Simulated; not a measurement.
# CH3SSi: results and run times by method

CH3SSi has 6 atoms, and is taken here as neutral and with spin multiplicity 2. A run at the CCSD(T)/def2-TZVPP level (157 basis functions) took 64 s, on 2 threads of an Arm Neoverse V2.

Neighbour distances: Si–S 2.65 Å, Si–C 1.69 Å, S–H 1.34 to 1.35 Å, C–H 1.08 Å. Single points, computed with an electronic-structure code. Settings: def2-TZVPP (157 functions); unrestricted. Hardware for each run: 2 threads of an Arm Neoverse V2.
- PBE-D4: 3.2 s; energy −727.11822 hartree
- r²SCAN-D4: 9.0 s; energy −727.40710 hartree
- B3LYP-D4: 4.5 s; energy −727.53525 hartree
- PBE0-D4: 4.9 s; energy −727.17570 hartree
- ωB97M-V: 28 s; energy −727.42021 hartree
- CCSD(T) (11 frozen orbitals): 64 s; energy −726.47404 hartree, correlation energy −0.49235 hartree

No ratio to PBE-D4 is drawn for the higher levels, because of different settings or searches for a lower state. ⟨S²⟩ of the unrestricted determinant reaches 1.12, against 0.75 for a pure spin state. The T1 diagnostic reaches 0.052, so coupled cluster is less dependable here than usual.

The CCSD(T) run was launched with `dft run in.yaml --threads 2 --pin off --events-out ev --progress --plain --max-ram 4352MiB`.

Times are wall-clock times, each measured once on a host shared with other jobs, which makes it rough. The program was a development build of December 2026, and later builds may differ in speed. Unless noted, its times include a search for a lower state from other starts. The results hold for the settings shown, and need not be converged.
